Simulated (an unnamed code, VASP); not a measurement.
# RaF2: results and run times by method

The system is a crystal of composition RaF2. A run at the HSE06 level (3 atoms, 4×4×4 k mesh) needed 33 min in VASP, with 1 MPI rank on an Intel Xeon.

Cell: 3 atoms, space group P-3m1, edges of 4.357, 4.357 and 6.521 Å, angles of 90°, 90° and 120°, 35.74 Å³ per atom. Single points with forces and stress, run with VASP 6.6.1. Settings: no spin polarisation.

| Method | Basis | k mesh | Gap (eV) | Pressure (GPa) | Largest force (eV/Å) | Wall time | Hardware | Notes |
| --- | --- | --- | --- | --- | --- | --- | --- | --- |
| PBE | PAW (F, Ra_sv), 600 eV | 6×6×4 | 5.19 | −0.1 | 0.009 | 58 s | 1 MPI rank, Intel Xeon |  |
| r²SCAN | PAW (F, Ra_sv), 660 eV | 6×6×4 | 5.97 | −0.6 | 0.077 | 4.0 min | 1 MPI rank, AMD EPYC (Zen 5) |  |
| HSE06 | PAW (F, Ra_sv), 520 eV | 4×4×4 | 6.90 | −0.5 | 0.076 | 33 min | 1 MPI rank, Intel Xeon | also fields on a grid |

No ratio to PBE is drawn for r²SCAN or HSE06, since the runs differ in hardware or settings. The times of r²SCAN and HSE06 include a first step with PBE, which took 48 s and 17 s.

Starting cell: 3 atoms, space group P-3m1, edges of 4.244, 4.244 and 6.846 Å, angles of 90°, 90° and 120°, 35.60 Å³ per atom. Relaxations at fixed volume, run with the unnamed code. Settings: plane waves to 600 eV with PAW; a 6×6×4 k mesh; no spin polarisation.

| Method | Gap (eV) | Notes |
| --- | --- | --- |
| PBEsol | 5.40 |  |
| r²SCAN | 5.94 | also fields on a grid |

The gap is 0.54 eV wider with r²SCAN than with PBEsol.

Each step of the HSE06 run was launched with `mpirun -np 1 vasp_std > vasp.out`.

Times are wall-clock times, each measured once on a host shared with other jobs, which makes it rough. Gaps are read on the k mesh, which can miss the band edges. The results hold for the settings shown, and need not be converged.
